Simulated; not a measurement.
# The cost of calculations on C6H14N2Si

C6H14N2Si has 23 atoms, and is taken here as neutral and with spin multiplicity 1. A run at the MP2/def2-TZVP level (369 basis functions) took 14 s, on 4 threads of an Arm Neoverse V2, building on an earlier run. Every run below took under a minute.

Neighbour distances include: Si–N 1.74 Å, Si–C 1.89 Å, C–N 1.45 Å, C–C 1.35 Å. Single points, run with an electronic-structure code. Settings: no search from other starts. Each one ran with 4 threads of an Arm Neoverse V2.

| Method | Basis | Energy (hartree) | Correlation energy (hartree) | HOMO–LUMO gap (eV) | Dipole (D) | Wall time | Notes |
| --- | --- | --- | --- | --- | --- | --- | --- |
| PBE-D4 | def2-TZVP (369 functions) | −635.61567 | – | 3.78 | – | 6.0 s | started from an earlier run |
| r²SCAN-D4 | def2-TZVP (369 functions) | −635.97713 | – | 4.24 | 0.41 | 13 s | started from an earlier run; also forces |
| HF | def2-TZVP (369 functions) | −633.33840 | – | 13.05 | – | 7.0 s | started from an earlier run |
| B3LYP-D4 | 6-31G (113 functions) | −635.96954 | – | 5.73 | – | 2.4 s |  |
| HSE06-D4 | def2-TZVP (369 functions) | −635.65359 | – | 5.32 | – | 11 s | started from an earlier run |
| PBE0-D4 | def2-TZVP (369 functions) | −635.68149 | – | 6.11 | – | 10 s | started from an earlier run |
| MP2 | def2-TZVP (369 functions) | −634.84214 | −1.50373 | – | – | 14 s | 13 frozen orbitals; started from an earlier run |

No ratio to PBE-D4/def2-TZVP is drawn for the higher levels, because of different settings or a start from an earlier run.

The MP2/def2-TZVP run was launched with `dft run in.yaml --threads 4 --pin off --events-out ev --progress --plain --max-ram 6963MiB`.

Times are wall-clock times, each measured once on a shared host, where other jobs can slow it. The program was a development build of December 2026, and later builds may differ in speed. Results belong to these settings; their convergence is not shown here.
